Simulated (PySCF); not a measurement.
# C2H6N2SeSi at 5 levels of theory: results, times and hardware

C2H6N2SeSi (SMILES N#C[SiH](N)C[SeH]) has 12 atoms, and is taken here as neutral and with spin multiplicity 1. An NMR calculation at the B3LYP/pcSseg-1 level (163 basis functions) finished in 17 s in PySCF, on 1 thread of an Arm Neoverse V1. Every run below took under a minute.

Neighbour distances include: C–Se 1.96 Å, Si–N 1.71 Å, Si–C 1.87 Å, C–N 1.16 Å. NMR calculations, computed with PySCF 2.14.0 (with in-house routines). Settings: pcSseg-1 (163 functions); density fitting. Hardware for each run: 1 thread of an Arm Neoverse V1.

| Method | Mean C shielding (ppm) | Mean H shielding (ppm) | HOMO–LUMO gap (eV) | Wall time |
| --- | --- | --- | --- | --- |
| KT3 | 122.7 | 29.54 | 4.13 | 24 s |
| PBE | 115.3 | 29.35 | 4.07 | 24 s |
| B3LYP | 113.1 | 29.61 | 5.72 | 17 s |
| PBE0 | 118.2 | 29.43 | 6.17 | 18 s |
| mPW1PW91 | 117.3 | 29.49 | 6.19 | 18 s |

With matching settings and hardware, PBE0 took about 0.75 times as long as PBE. A ratio under one can come from fewer iterations or a quieter host.

Each time is the wall time of a single run on a host shared with other jobs, which makes it rough. The results hold for the settings shown, and need not be converged.
